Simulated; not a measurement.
# What HF and r²SCAN cost for Si3H3Cl

Si3H3Cl (SMILES [Si]=[SiH][SiH2]Cl) has 7 atoms, and is taken here as neutral and with spin multiplicity 1. A run at the r²SCAN-D4/def2-SVP level (87 basis functions) needed 6.0 s, on 1 thread of an Intel Xeon at 2.5 GHz (Skylake/Cascade Lake).

Neighbour distances: Si–Cl 2.08 Å, Si–Si 2.20 to 2.28 Å, Si–H 1.47 to 1.49 Å. Single points, computed with an electronic-structure code. Each run used 1 thread of an Intel Xeon at 2.5 GHz (Skylake/Cascade Lake).
- r²SCAN-D4 (def2-SVP, 87 functions; no search from other starts): 6.0 s; energy −1329.89638 hartree
- HF (STO-3G, 39 functions): 1.4 s; energy −1313.04878 hartree

No cost ratio is given, since the runs differ in settings.

The r²SCAN-D4/def2-SVP run was launched with `dft run input.yaml --threads 1 --pin off --max-ram 2610MiB --events-out events.jsonl --progress --plain --runs-dir runs`.

Times are wall-clock times, each measured once on a shared host, where other jobs can slow it. The times of the program are those of a development build of December 2026. Unless noted, its times include a search for a lower state from other starts. The results hold for the settings shown, and need not be converged.
